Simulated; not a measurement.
# What r²SCAN and CCSD(T) cost for CHFGeSi

CHFGeSi (SMILES F[SiH]=[C]=[Ge]) has 5 atoms, and is taken here as neutral and with spin multiplicity 1. A run at the CCSD(T)/def2-TZVP level (153 basis functions) took 97 s, on 1 thread of an AMD EPYC 7R43 (Zen 3). Every run below took under five minutes.

Neighbour distances: Ge–C 1.78 Å, Si–F 1.62 Å, Si–C 1.75 Å, Si–H 1.45 Å. Single points, computed with an electronic-structure code. Hardware for each run: 1 thread of an AMD EPYC 7R43 (Zen 3).
- r²SCAN-D4 (def2-SVP, 83 functions; no search from other starts): 2.3 s; energy −2504.44416 hartree
- HF (STO-3G, 38 functions): 0.34 s; energy −2473.19410 hartree

No cost ratio is given, since the runs differ in settings.

Another geometry was used too. Neighbour distances: Ge–C 1.76 Å, Si–F 1.61 Å, Si–C 1.68 Å, Si–H 1.48 Å. Single point, run with an electronic-structure code. Settings: def2-TZVP (153 functions). CCSD(T) (16 frozen orbitals) took 97 s on 1 thread of an AMD EPYC 7R43 (Zen 3). Result: energy −2502.99701 hartree, correlation energy −0.77784 hartree.

The CCSD(T)/def2-TZVP run was launched with `dft run input.yaml --threads 1 --pin off --max-ram 2610MiB --events-out events.jsonl --progress --plain --runs-dir runs`.

Times are wall-clock times, each measured once on a host shared with other jobs, which makes it rough. The program was a development build of December 2026, and later builds may differ in speed. Unless noted, its times include a search for a lower state from other starts. Results belong to these settings; their convergence is not shown here.
